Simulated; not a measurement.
# SrS2 at 10 levels of theory: results, times and hardware

SrS2 has 3 atoms, and is taken here with a charge of −1 and with spin multiplicity 2. A run at the CCSD(T)/def2-TZVPPD level (142 basis functions) needed 20 s, on 4 threads of an Arm Neoverse V2, building on an earlier run.

Neighbour distances: Sr–S 2.60 Å. Single points, run with an electronic-structure code. Settings: unrestricted; core potential; started from an earlier run. Each one ran with 4 threads of an Arm Neoverse V2.

| Method | Basis | Energy (hartree) | Correlation energy (hartree) | Wall time | Notes |
| --- | --- | --- | --- | --- | --- |
| PBE-D4 | def2-TZVPD (125 functions) | −826.89287 | – | 1.6 s | no search from other starts |
| revPBE-D4 | def2-TZVPD (125 functions) | −827.11762 | – | 1.7 s | no search from other starts |
| r²SCAN-D4 | def2-TZVPD (125 functions) | −827.18943 | – | 4.0 s | no search from other starts |
| PBE0-D4 | def2-TZVPD (125 functions) | −826.93795 | – | 4.0 s | also forces |
| r²SCAN0-D4 | def2-TZVPD (125 functions) | −827.15130 | – | 5.5 s | no search from other starts |
| ωB97X-V | def2-TZVPD (125 functions) | −827.06569 | – | 16 s | no search from other starts |
| B2PLYP | def2-TZVPD (125 functions) | −826.88958 | – | 3.9 s | 10 frozen orbitals; no search from other starts |
| MP2 | def2-TZVPD (125 functions) | −826.01993 | −0.49875 | 1.5 s | 10 frozen orbitals; no search from other starts |
| RPA@PBE | def2-TZVPD (125 functions) | −826.32532 | −0.85055 | 2.1 s | 10 frozen orbitals; no search from other starts |
| CCSD(T) | def2-TZVPPD (142 functions) | −826.14529 | −0.62276 | 20 s | 10 frozen orbitals; no search from other starts |

No ratio to PBE-D4/def2-TZVPD is drawn for the higher levels, because of different settings or a start from an earlier run. The T1 diagnostic reaches 0.052, so coupled cluster is less dependable here than usual.

The CCSD(T)/def2-TZVPPD run was launched with `dft run in.yaml --threads 4 --pin off --events-out ev --progress --plain --max-ram 3916MiB`.

Times are wall-clock times, each measured once on a shared host, where other jobs can slow it. The program was a development build of December 2026, and later builds may differ in speed. Unless noted, its times include a search for a lower state from other starts. Results belong to these settings; their convergence is not shown here.
